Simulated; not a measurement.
Cu2Se at 8 levels of theory: results, times and hardware

Cu2Se has 3 atoms, and is taken here as neutral and with spin multiplicity 3, which need not be its ground state. A run at the RPA@PBE/def2-TZVP level (138 basis functions) needed 6.5 s, on 4 threads of an AMD EPYC 7R43 (Zen 3), building on an earlier run. Every run below took under a minute.

Neighbour distances: Cu–Se 2.35 Å, Cu–Cu 2.41 Å. Single points, run with an electronic-structure code. Settings: def2-TZVP (138 functions); unrestricted; no search from other starts; started from an earlier run. Each run used 4 threads of an AMD EPYC 7R43 (Zen 3).

Method     Energy (hartree)  Correlation energy (hartree)  Wall time  Notes
PBE-D4     −5681.78456       –                             4.5 s
revPBE-D4  −5682.23559       –                             4.4 s
B97M-V     −5681.49668       –                             13 s
r²SCAN-D4  −5682.58164       –                             9.0 s
BHLYP-D4   −5682.47433       –                             10 s
HSE06-D4   −5681.83737       –                             8.5 s
PBE0-D4    −5681.83945       –                             8.5 s
RPA@PBE    −5679.04619       −1.46796                      6.5 s      27 frozen orbitals

No ratio to PBE-D4 is drawn for the higher levels, because of a start from an earlier run.

The RPA@PBE run was launched with:
    dft run in.yaml --threads 4 --pin off --events-out ev --progress --plain --max-ram 3916MiB

Each time is the wall time of a single run on a host shared with other jobs, which makes it rough. The times of the program are those of a development build of December 2026. The results hold for the settings shown, and need not be converged.
